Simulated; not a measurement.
# CaY2Te4: results and run times by method

The system is a crystal of composition CaY2Te4. A relaxation of cell and atoms at the r²SCAN+rVV10 level (7 atoms, 4×4×4 k mesh) took 76 s, on 4 threads of an Arm Neoverse V1.

Starting cell: 7 atoms, space group I422, edges of 6.683 Å, angles of 108.7°, 108.7° and 111.1°, 32.81 Å³ per atom. Relaxation of cell and atoms, computed with an electronic-structure code. Further output: fields on a grid. Settings: plane waves to 500 eV with PAW; a 4×4×4 k mesh; no spin polarisation. r²SCAN+rVV10 took 76 s on 4 threads of an Arm Neoverse V1. Result: relaxed volume 34.65 Å³/atom, gap 0.83 eV.

Starting cell: 7 atoms, space group I422, edges of 6.900 Å, angles of 104°, 104° and 121.1°, 34.99 Å³ per atom. Relaxation of cell and atoms, computed with an electronic-structure code. Settings: plane waves to 420 eV with PAW; a 4×4×4 k mesh; no spin polarisation. PBEsol took 36 s on 4 threads of an Arm Neoverse V1. Result: relaxed volume 32.81 Å³/atom, gap 0.31 eV.

The r²SCAN+rVV10 run was launched with `dft run input.yaml --threads 4 --pin off --max-ram 4608MiB --backend cpu --events-out ev --progress --plain --runs-dir out`.

Each time is the wall time of a single run on a host shared with other jobs, which makes it rough. The program was a development build of December 2026, and later builds may differ in speed. Gaps are read on the k mesh, which can miss the band edges. Results belong to these settings; their convergence is not shown here.
